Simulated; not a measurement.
How long does CCSD(T) take for Sn2H4?

Sn2H4 has 6 atoms, and is taken here with a charge of +1 and with spin multiplicity 4, which need not be its ground state. A run at the CCSD(T)/def2-TZVPP level (156 basis functions) finished in 1.7 min, on 4 threads of an Arm Neoverse V2, building on an earlier run. Every run below took under five minutes.

Neighbour distances: Sn–Sn 3.37 Å, Sn–H 1.73 Å. Single points, run with an electronic-structure code. Settings: unrestricted; no search from other starts; core potential; started from an earlier run. Each one ran with 4 threads of an Arm Neoverse V2.

Method      Basis                       Energy (hartree)  Correlation energy (hartree)  Wall time  Notes
LDA         def2-TZVP (124 functions)   −429.88338        –                             0.71 s
PBE-D4      def2-TZVP (124 functions)   −430.60450        –                             1.2 s
r²SCAN-D4   def2-TZVP (124 functions)   −430.77619        –                             2.7 s
HF          def2-TZVP (124 functions)   −428.69368        –                             0.80 s
LC-ωPBE     def2-TZVP (124 functions)   −430.67443        –                             1.6 s
r²SCAN0-D4  def2-TZVP (124 functions)   −430.71966        –                             3.3 s
ωB97M-V     def2-TZVP (124 functions)   −430.49298        –                             6.0 s
MP2         def2-TZVP (124 functions)   −429.26898        −0.57529                      1.3 s      8 frozen orbitals
RPA@PBE     def2-TZVP (124 functions)   −429.53108        −0.88371                      2.6 s      8 frozen orbitals
CCSD(T)     def2-TZVPP (156 functions)  −429.31627        −0.62167                      1.7 min    8 frozen orbitals

No ratio to PBE-D4/def2-TZVP is drawn for the higher levels, because of different settings or a start from an earlier run.

The CCSD(T)/def2-TZVPP run was launched with:
    dft run in.yaml --threads 4 --pin off --events-out ev --progress --plain --max-ram 3916MiB

Times are wall-clock times, each measured once on a host shared with other jobs, which makes it rough. The times of the program are those of a development build of December 2026. The results hold for the settings shown, and need not be converged.
